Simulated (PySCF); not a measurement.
The cost of calculations on CH2OTm

CH2OTm has 5 atoms, and is taken here with a charge of +2 and with spin multiplicity 1. A run at the TPSS level (69 basis functions) needed 3.5 s in PySCF, on 2 threads of an Arm Neoverse V1, building on an earlier run.

Neighbour distances: Tm–O 2.27 Å, C–O 1.23 Å, C–H 1.11 Å. Single points with forces, run with PySCF 2.14.0. Settings: Tm lcecp-0-SVP with ECP59, O def2-SVP, C def2-SVP, H def2-SVP (69 functions); density fitting; 13 f electrons in the core, outside the multiplicity; started from an earlier run. Each run used 2 threads of an Arm Neoverse V1.

Method  Energy (hartree)  HOMO–LUMO gap (eV)  Wall time
BP86    −146.36692        3.97                2.5 s
TPSS    −146.34481        4.31                3.5 s

No cost ratio is given, because of a start from an earlier run.

The TPSS run was launched with:
    OMP_NUM_THREADS=2 python run.py

Each time is the wall time of a single run on a host shared with other jobs, which makes it rough. Results belong to these settings; their convergence is not shown here.
